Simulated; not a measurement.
# What HF and r²SCAN cost for C5H7Cl3

C5H7Cl3 (SMILES CC(C)=CC(Cl)(Cl)Cl) has 15 atoms, and is taken here as neutral and with spin multiplicity 1. A run at the r²SCAN-D4/def2-SVP level (159 basis functions) took 2.0 s, on 4 threads of an Arm Neoverse V2. Every run below took under ten seconds.

Neighbour distances: C–Cl 1.78 to 1.79 Å, C–C 1.33 to 1.50 Å, C–H 1.08 to 1.09 Å. Single points, run with an electronic-structure code. Hardware for each run: 4 threads of an Arm Neoverse V2.

| Method | Basis | Energy (hartree) | Wall time | Notes |
| --- | --- | --- | --- | --- |
| r²SCAN-D4 | def2-SVP (159 functions) | −1574.53946 | 2.0 s | no search from other starts |
| HF | STO-3G (59 functions) | −1554.79864 | 0.22 s |  |

No cost ratio is given, since the runs differ in settings.

The r²SCAN-D4/def2-SVP run was launched with `dft run input.yaml --threads 4 --pin off --max-ram 7830MiB --events-out events.jsonl --progress --plain --runs-dir runs`.

Times are wall-clock times, each measured once on a shared host, where other jobs can slow it. The times of the program are those of a development build of December 2026. Unless noted, its times include a search for a lower state from other starts. The results hold for the settings shown, and need not be converged.
